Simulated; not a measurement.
# NiZn16Si15P32 at 2 levels of theory: results, times and hardware

The system is a supercell of composition NiZn16Si15P32 with a charge of +1 per cell. A run at the HSE06 level (64 atoms, 1×1×1 shifted k mesh) needed 65 s, on one NVIDIA GB300 GPU and 8 threads of an Arm Neoverse V2.

Cell: 64 atoms, edges of 10.705, 10.705 and 10.445 Å, angles of 90°, 18.70 Å³ per atom. Single point with forces, populations and analysis of states, run with an electronic-structure code. Settings: plane waves to 420 eV with PAW; a 1×1×1 shifted k mesh; spin-polarised; symmetry off. HSE06 took 65 s on one NVIDIA GB300 GPU and 8 threads of an Arm Neoverse V2. Result: largest force 0.387 eV/Å.

At one k point in this cell, the results of HSE06 may be off.

Starting cell: 64 atoms, edges of 10.705, 10.705 and 10.445 Å, angles of 90°, 18.70 Å³ per atom. Its atoms' positions may differ from those above. Relaxation of the atoms, computed with an electronic-structure code. Further output: populations. Settings: plane waves to 420 eV with PAW; a 1×1×1 shifted k mesh; spin-polarised; symmetry off. PBEsol took 13 s on one NVIDIA GB300 GPU and 8 threads of an Arm Neoverse V2. Result: gap 0.30 eV, net moment 1.00 μB.

The HSE06 run was launched with `dft run in.yaml --threads 8 --pin off --max-ram 118750MiB --runs-dir r --events-out ev --progress --plain --backend cuda --devices 0,`.

Times are wall-clock times, each measured once on a shared host, where other jobs can slow it. Other jobs may have used the GPU too. The times of the program are those of a development build of December 2026. With spin, its times can include a search for a lower state. Gaps lie between the cell's highest filled and lowest empty level on the k mesh. The results hold for the settings shown, and need not be converged.
